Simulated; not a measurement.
Timings for C5H8S: r²SCAN, CCSD(T) and more

C5H8S (SMILES CC=CC=CS) has 14 atoms, and is taken here as neutral and with spin multiplicity 1. A run at the CCSD(T)/def2-SVP level (128 basis functions) needed 27 s, on 2 threads of an Arm Neoverse V2.

Neighbour distances: C–S 1.75 Å, C–C 1.34 to 1.49 Å, S–H 1.35 Å, C–H 1.10 Å. Single points, run with an electronic-structure code. Each run used 2 threads of an Arm Neoverse V2.

Method   Basis                       Energy (hartree)  Correlation energy (hartree)  Wall time  Notes
MP2      def2-TZVPP (309 functions)  −592.57186        −0.99729                      13 s       10 frozen orbitals
CCSD(T)  def2-SVP (128 functions)    −592.13006        −0.90742                      27 s       10 frozen orbitals

No ratio is drawn from the two times, since the runs differ in settings.

Another geometry was used too. Neighbour distances: C–S 1.75 Å, C–C 1.33 to 1.49 Å, S–H 1.33 Å, C–H 1.08 to 1.09 Å. Single point, computed with an electronic-structure code. Settings: def2-SVP (128 functions); no search from other starts. r²SCAN-D4 took 2.7 s on 2 threads of an Arm Neoverse V2. Result: energy −593.08470 hartree, HOMO–LUMO gap 3.67 eV.

The CCSD(T)/def2-SVP run was launched with:
    dft run input.yaml --threads 2 --pin off --max-ram 5220MiB --events-out events.jsonl --progress --plain --runs-dir runs

Times are wall-clock times, each measured once on a host shared with other jobs, which makes it rough. The times of the program are those of a development build of December 2026. Unless noted, its times include a search for a lower state from other starts. The results hold for the settings shown, and need not be converged.
